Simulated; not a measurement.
# How long does CCSD(T) take for CH8AlBGe?

CH8AlBGe (SMILES B[CH2][AlH][GeH3]) has 12 atoms, and is taken here as neutral and with spin multiplicity 1. A run at the CCSD(T)/def2-TZVPP level (264 basis functions) finished in 3.1 min, on 4 threads of an Arm Neoverse V1. Every run below took under five minutes.

Neighbour distances include: Al–Ge 2.47 Å, Al–C 1.99 Å, B–C 1.51 Å, Ge–H 1.54 Å. Single points, run with an electronic-structure code. Each one ran with 4 threads of an Arm Neoverse V1.

| Method | Basis | Energy (hartree) | Correlation energy (hartree) | HOMO–LUMO gap (eV) | Dipole (D) | Wall time | Notes |
| --- | --- | --- | --- | --- | --- | --- | --- |
| PBE-D4 | def2-TZVPP (264 functions) | −2386.64817 | – | 3.58 | 1.45 | 2.9 s | also forces |
| r²SCAN-D4 | def2-TZVPP (264 functions) | −2387.12889 | – | 4.07 | 1.44 | 6.0 s | also forces |
| B3LYP-D4 | def2-TZVPP (264 functions) | −2387.30952 | – | 5.04 | 1.43 | 6.0 s | also forces |
| PBE0-D4 | def2-TZVPP (264 functions) | −2386.74745 | – | 5.41 | – | 3.7 s |  |
| ωB97X-V | def2-TZVPP (264 functions) | −2386.96397 | – | 9.57 | – | 9.5 s |  |
| B2PLYP | def2-TZVPP (264 functions) | −2386.65005 | – | – | – | 6.5 s | 16 frozen orbitals |
| MP2 | def2-QZVPP (513 functions) | −2385.47312 | −0.91249 | – | – | 30 s | 16 frozen orbitals |
| CCSD(T) | def2-TZVPP (264 functions) | −2385.21067 | −0.70240 | – | – | 3.1 min | 16 frozen orbitals |

At the same numerical settings on the same kind of machine, r²SCAN-D4/def2-TZVPP took about 2.1 times as long as PBE-D4/def2-TZVPP, and B3LYP-D4/def2-TZVPP about 2.1 times. No ratio to PBE-D4/def2-TZVPP is drawn for the other higher levels, since the runs differ in settings.

The CCSD(T)/def2-TZVPP run was launched with `dft run in.yaml --threads 4 --pin off --events-out ev --progress --plain --max-ram 10444MiB`.

Times are wall-clock times, each measured once on a host shared with other jobs, which makes it rough. The program was a development build of December 2026, and later builds may differ in speed. Unless noted, its times include a search for a lower state from other starts. Results belong to these settings; their convergence is not shown here.
